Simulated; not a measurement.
# Timings for WRu3: PBE and r²SCAN

The system is a crystal of composition WRu3. A run at the r²SCAN level (8 atoms, 12×12×10 k mesh) needed 4.4 min, on 1 thread of an Intel Xeon Platinum 8488C (Sapphire Rapids). Every run below took under five minutes.

Cell: 8 atoms, space group P6_3/mmc, edges of 5.504, 5.504 and 4.367 Å, angles of 90°, 90° and 120°, 14.32 Å³ per atom. Single points with forces, stress, bands on a path, DOS, Bader charges, populations and fields on a grid, run with an electronic-structure code. Settings: a 12×12×10 k mesh; no spin polarisation. Each one ran with 1 thread of an Intel Xeon Platinum 8488C (Sapphire Rapids).
- PBE (plane waves to 420 eV with PAW): 3.0 min; no gap, pressure 0.0 GPa, largest force 0.000 eV/Å
- r²SCAN (plane waves to 500 eV with PAW): 4.4 min; no gap, pressure −6.1 GPa, largest force 0.025 eV/Å

No cost ratio is given, since the runs differ in settings.

The r²SCAN run was launched with `dft run input.yaml --threads 1 --pin off --max-ram 2560MiB --backend cpu --events-out ev --progress --plain --runs-dir out`.

Times are wall-clock times, each measured once on a host shared with other jobs, which makes it rough. The times of the program are those of a development build of December 2026. Results belong to these settings; their convergence is not shown here.
